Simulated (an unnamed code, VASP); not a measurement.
# The cost of calculations on Ag2ZnSnTe4

The system is a crystal of composition Ag2ZnSnTe4. A relaxation of cell and atoms at the r²SCAN+rVV10 level (8 atoms, 6×6×6 k mesh) needed 4.1 min in the unnamed code, on 4 threads of an Arm Neoverse V1.

Starting cell: 8 atoms, space group I-42m, edges of 7.774 Å, angles of 132.6°, 132.6° and 69.2°, 31.19 Å³ per atom. Relaxation of cell and atoms, computed with the unnamed code. Settings: plane waves to 500 eV with PAW; a 6×6×6 k mesh; no spin polarisation. r²SCAN+rVV10 took 4.1 min on 4 threads of an Arm Neoverse V1. Result: relaxed volume 31.59 Å³/atom, no gap.

The cell is the same as at the start above. Single point with forces and stress, run with VASP 6.6.1. Settings: plane waves to 500 eV with PAW (Ag, Sn_d, Te, Zn); a 6×6×6 k mesh; no spin polarisation; PBEsol. Result: no gap, pressure 0.0 GPa, largest force 0.020 eV/Å.

The r²SCAN+rVV10 run was launched with `dft run input.yaml --threads 4 --pin off --max-ram 4608MiB --backend cpu --events-out ev --progress --plain --runs-dir out`.

Times are wall-clock times, each measured once on a host shared with other jobs, which makes it rough. The unnamed code was a development build of December 2026, and later builds may differ in speed. Results belong to these settings; their convergence is not shown here.
